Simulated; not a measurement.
# BNH3SF: results and run times by method

BNH3SF (SMILES NB(F)S) has 7 atoms, and is taken here as neutral and with spin multiplicity 3, which need not be its ground state. A run at the PBE0/def2-TZVPD level (187 basis functions) needed 22 s, on 1 thread of an Arm Neoverse V1.

Neighbour distances include: B–S 1.83 Å, B–F 1.34 Å, B–N 1.40 Å, S–H 1.35 Å. Single point, run with an electronic-structure code. Settings: def2-TZVPD (187 functions); unrestricted. PBE0 took 22 s on 1 thread of an Arm Neoverse V1. Result: energy −579.13660 hartree.

Another geometry was used too. Neighbour distances include: B–S 1.81 Å, B–F 1.33 Å, B–N 1.39 Å, S–H 1.33 Å. Single point, run with an electronic-structure code. Settings: def2-SVP (75 functions); unrestricted; no search from other starts. r²SCAN-D4 took 4.5 s on 1 thread of an Arm Neoverse V1. Result: energy −578.98103 hartree.

The PBE0/def2-TZVPD run was launched with `dft run input.yaml --threads 1 --pin off --max-ram 2610MiB --events-out events.jsonl --progress --plain --runs-dir runs`.

Times are wall-clock times, each measured once on a host shared with other jobs, which makes it rough. The program was a development build of December 2026, and later builds may differ in speed. Unless noted, its times include a search for a lower state from other starts. Results belong to these settings; their convergence is not shown here.
